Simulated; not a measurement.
Timings for C2H3Si2: HF and r²SCAN

C2H3Si2 (SMILES C#C[Si-]=[SiH2]) has 7 atoms, and is taken here with a charge of −1 and with spin multiplicity 1. A run at the r²SCAN-D4/def2-SVPD level (112 basis functions) took 3.3 s, on 2 threads of an Intel Xeon at 2.5 GHz (Skylake/Cascade Lake). Every run below took under ten seconds.

Neighbour distances include: Si–Si 2.15 Å, Si–C 1.86 Å, C–C 1.21 Å, Si–H 1.50 to 1.52 Å. Single points, computed with an electronic-structure code. Each run used 2 threads of an Intel Xeon at 2.5 GHz (Skylake/Cascade Lake).

Method     Basis                      Energy (hartree)  HOMO–LUMO gap (eV)  Wall time  Notes
r²SCAN-D4  def2-SVPD (112 functions)  −656.58637        2.58                3.3 s      no search from other starts
HF         STO-3G (31 functions)      −647.40984        –                   0.37 s

No cost ratio is given, since the runs differ in settings.

The r²SCAN-D4/def2-SVPD run was launched with:
    dft run input.yaml --threads 2 --pin off --max-ram 4350MiB --events-out events.jsonl --progress --plain --runs-dir runs

Each time is the wall time of a single run on a shared host, where other jobs can slow it. The times of the program are those of a development build of December 2026. Unless noted, its times include a search for a lower state from other starts. The results hold for the settings shown, and need not be converged.
